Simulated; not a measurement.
# BeH2Se at 10 levels of theory: results, times and hardware

BeH2Se has 4 atoms, and is taken here as neutral and with spin multiplicity 5, which need not be its ground state. A run at the CCSD(T)/def2-QZVPP level (185 basis functions) finished in 23 min, on 1 thread of an Arm Neoverse V1.

Neighbour distances: Be–Se 2.17 Å, Se–H 1.47 Å, Be–H 1.46 Å. Single points, run with an electronic-structure code. Settings: def2-QZVPP (185 functions). Each run used 1 thread of an Arm Neoverse V1.

| Method | Energy (hartree) | Correlation energy (hartree) | Wall time | Notes |
| --- | --- | --- | --- | --- |
| BLYP | −2417.30687 | – | 7.0 s | unrestricted |
| PBE | −2416.88988 | – | 7.0 s | unrestricted |
| B97M-V | −2416.85608 | – | 28 s | unrestricted |
| r²SCAN | −2417.26403 | – | 16 s | unrestricted |
| HF | −2415.45481 | – | 14 s | unrestricted |
| B3LYP | −2417.32009 | – | 12 s | unrestricted |
| PBE0 | −2416.96779 | – | 12 s | unrestricted |
| ωB97M-V | −2417.10598 | – | 44 s | unrestricted |
| B2PLYP | −2416.83217 | – | 22 s | 15 frozen orbitals; unrestricted |
| CCSD(T) | −2415.67282 | −0.22566 | 23 min | 15 frozen orbitals; restricted open-shell |

No ratio to PBE is drawn for the higher levels, because of different settings or searches for a lower state. The T1 diagnostic reaches 0.046, so coupled cluster is less dependable here than usual.

The CCSD(T) run was launched with `dft run in.yaml --threads 1 --pin off --events-out ev --progress --plain --max-ram 2393MiB`.

Each time is the wall time of a single run on a host shared with other jobs, which makes it rough. The times of the program are those of a development build of December 2026. Unless noted, its times include a search for a lower state from other starts. Results belong to these settings; their convergence is not shown here.
